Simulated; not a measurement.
How long does r²SCAN take for C5H6FN3?

C5H6FN3 (SMILES C=Cn1cc(N)c(F)n1) has 15 atoms, and is taken here as neutral and with spin multiplicity 1. A run at the r²SCAN-D4/def2-SVP level (156 basis functions) finished in 2.1 s, on 4 threads of an Arm Neoverse V1. Every run below took under ten seconds.

Neighbour distances include: C–F 1.33 Å, N–N 1.34 Å, C–N 1.31 to 1.38 Å, C–C 1.33 to 1.42 Å. Single points, run with an electronic-structure code. Each run used 4 threads of an Arm Neoverse V1.

Method     Basis                     Energy (hartree)  Wall time  Notes
r²SCAN-D4  def2-SVP (156 functions)  −457.60578        2.1 s      no search from other starts
HF         STO-3G (51 functions)     −449.68258        0.24 s

No cost ratio is given, since the runs differ in settings.

The r²SCAN-D4/def2-SVP run was launched with:
    dft run input.yaml --threads 4 --pin off --max-ram 7830MiB --events-out events.jsonl --progress --plain --runs-dir runs

Each time is the wall time of a single run on a shared host, where other jobs can slow it. The program was a development build of December 2026, and later builds may differ in speed. Unless noted, its times include a search for a lower state from other starts. The results hold for the settings shown, and need not be converged.
